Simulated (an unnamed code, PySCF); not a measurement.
# Timings for C4H3F4N: PBE, PBE0 and more

C4H3F4N (SMILES FC=CN=CC(F)(F)F) has 12 atoms, and is taken here as neutral and with spin multiplicity 1. A TDDFT calculation at the PBE0/def2-SVPD level (216 basis functions) needed 34 s in PySCF, on 1 thread of an Arm Neoverse V1.

Neighbour distances: C–F 1.34 to 1.35 Å, C–N 1.25 to 1.37 Å, C–C 1.33 to 1.52 Å, C–H 1.08 Å. TDDFT calculations with polarisability, run with PySCF 2.14.0 (with in-house routines). Settings: def2-SVPD (216 functions); density fitting. Each one ran with 1 thread of an Arm Neoverse V1.
- PBE (3 singlets and 2 triplets; Tamm–Dancoff): 55 s; lowest singlet excitation 3.62 eV, HOMO–LUMO gap 2.97 eV
- PBE0 (6 singlets and 2 triplets): 34 s; lowest singlet excitation 3.83 eV, HOMO–LUMO gap 5.20 eV

No ratio is drawn from the two times, since the runs differ in settings.

Neighbour distances: C–F 1.34 to 1.35 Å, C–N 1.25 to 1.37 Å, C–C 1.33 to 1.52 Å, C–H 1.08 Å. Single point, computed with the unnamed code. Settings: def2-SVP (141 functions); no search from other starts. r²SCAN-D4 result: energy −607.55278 hartree.

The r²SCAN-D4/def2-SVP run was launched with `dft run input.yaml --threads 4 --pin off --max-ram 7830MiB --events-out events.jsonl --progress --plain --runs-dir runs`.

Each time is the wall time of a single run on a host shared with other jobs, which makes it rough. Results belong to these settings; their convergence is not shown here.
